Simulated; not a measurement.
What PBE and r²SCAN cost for Ti2CS2

The system is a slab of composition Ti2CS2. A run at the r²SCAN level (5 atoms, 12×12×1 k mesh) took 10 s, on 4 threads of an Arm Neoverse V1. Every run below took under a minute.

Cell: 5 atoms, edges of 3.207, 3.207 and 34.832 Å, angles of 90°, 90° and 120°. Single points with forces, stress and bands on a path, run with an electronic-structure code. Settings: a 12×12×1 k mesh; no spin polarisation. Hardware for each run: 4 threads of an Arm Neoverse V1.

Method  Basis        Gap (eV)  Largest force (eV/Å)  Wall time  Notes
PBE     PAW, 420 eV  none      0.234                 5.0 s
r²SCAN  PAW, 500 eV  none      0.001                 10 s       also fields on a grid

No ratio is drawn from the two times, since the runs differ in settings.

Another structure of this composition, at the start: 5 atoms, edges of 3.198, 3.198 and 33.200 Å, angles of 90°, 90° and 120°. Relaxation of the atoms and part of the cell, run with an electronic-structure code. Further output: fields on a grid. Settings: plane waves to 500 eV with PAW; a 12×12×1 k mesh; no spin polarisation. r²SCAN took 42 s on 4 threads of an Arm Neoverse V1. Result: no gap.

The r²SCAN (single point) run was launched with:
    dft run input.yaml --threads 4 --pin off --max-ram 5529MiB --backend cpu --events-out ev --progress --plain --runs-dir out

Each time is the wall time of a single run on a host shared with other jobs, which makes it rough. The times of the program are those of a development build of December 2026. The results hold for the settings shown, and need not be converged.
